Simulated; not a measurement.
The cost of calculations on In2Sb3

In2Sb3 has 5 atoms, and is taken here with a charge of +1 and with spin multiplicity 1. A run at the CCSD(T)/def2-SVP level (130 basis functions) needed 52 s, on 4 threads of an Arm Neoverse V2, building on an earlier run. Every run below took under a minute.

Neighbour distances: Sb–Sb 2.79 Å, In–Sb 3.02 to 3.39 Å, In–In 3.51 Å. Single points, computed with an electronic-structure code. Settings: no search from other starts; core potential. Each one ran with 4 threads of an Arm Neoverse V2.

Method     Basis                      Energy (hartree)  Correlation energy (hartree)  HOMO–LUMO gap (eV)  Wall time  Notes
PBE-D4     def2-TZVP (250 functions)  −1100.98756       –                             0.43                3.8 s      started from an earlier run
r²SCAN-D4  def2-TZVP (250 functions)  −1101.38518       –                             0.59                8.5 s      started from an earlier run
PBE0-D4    def2-TZVP (250 functions)  −1100.99268       –                             1.69                8.0 s
CCSD(T)    def2-SVP (130 functions)   −1096.62808       −0.55843                      –                   52 s       20 frozen orbitals; started from an earlier run

No ratio to PBE-D4/def2-TZVP is drawn for r²SCAN-D4/def2-TZVP, PBE0-D4/def2-TZVP or CCSD(T)/def2-SVP, because of different settings or a start from an earlier run.

The CCSD(T)/def2-SVP run was launched with:
    dft run in.yaml --threads 4 --pin off --events-out ev --progress --plain --max-ram 4787MiB

Times are wall-clock times, each measured once on a shared host, where other jobs can slow it. The program was a development build of December 2026, and later builds may differ in speed. Results belong to these settings; their convergence is not shown here.
